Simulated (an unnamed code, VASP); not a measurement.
# What PBE and r²SCAN cost for ZnSe

The system is a periodic cell of composition ZnSe. A run at the r²SCAN level (2 atoms, 9×9×8 k mesh) took 11 min in VASP, with 1 MPI rank on an AMD EPYC (Zen 5).

Cell: 2 atoms, edges of 4.015, 4.015 and 4.005 Å, angles of 120.1°, 59.9° and 120°, 22.80 Å³ per atom. Single point with forces and stress, run with VASP 6.6.1. Settings: plane waves to 550 eV with PAW (Se, Zn); a 9×9×8 k mesh; no spin polarisation; symmetry off. r²SCAN took 11 min with 1 MPI rank on an AMD EPYC (Zen 5). Result: gap 1.84 eV, pressure −0.1 GPa.

The time of r²SCAN includes a first step with PBE, which took 2.3 min.

Starting cell: 2 atoms, edges of 4.015, 4.015 and 4.002 Å, angles of 120.1°, 59.9° and 120°, 22.77 Å³ per atom. Relaxation of the atoms and part of the cell, computed with the unnamed code. Settings: plane waves to 500 eV with PAW; a 9×9×8 k mesh; no spin polarisation. r²SCAN result: relaxed volume 22.80 Å³/atom, gap 1.84 eV.

Another cell: 2 atoms, space group F-43m, edges of 4.050, 4.050 and 4.053 Å, angles of 120°, 120° and 90°, 23.53 Å³ per atom. Single point with forces and stress, run with VASP 6.6.1. Settings: plane waves to 520 eV with PAW (Se, Zn); a 7×7×9 k mesh; no spin polarisation; symmetry off. PBE took 2.7 min with 1 MPI rank on an Intel Xeon Platinum 8259CL (Cascade Lake). Result: gap 1.16 eV, pressure 0.3 GPa.

Each step of the r²SCAN (VASP) run was launched with `mpirun -np 1 vasp_std > vasp.out`.

Times are wall-clock times, each measured once on a host shared with other jobs, which makes it rough. Gaps are read on the k mesh, which can miss the band edges. The results hold for the settings shown, and need not be converged.
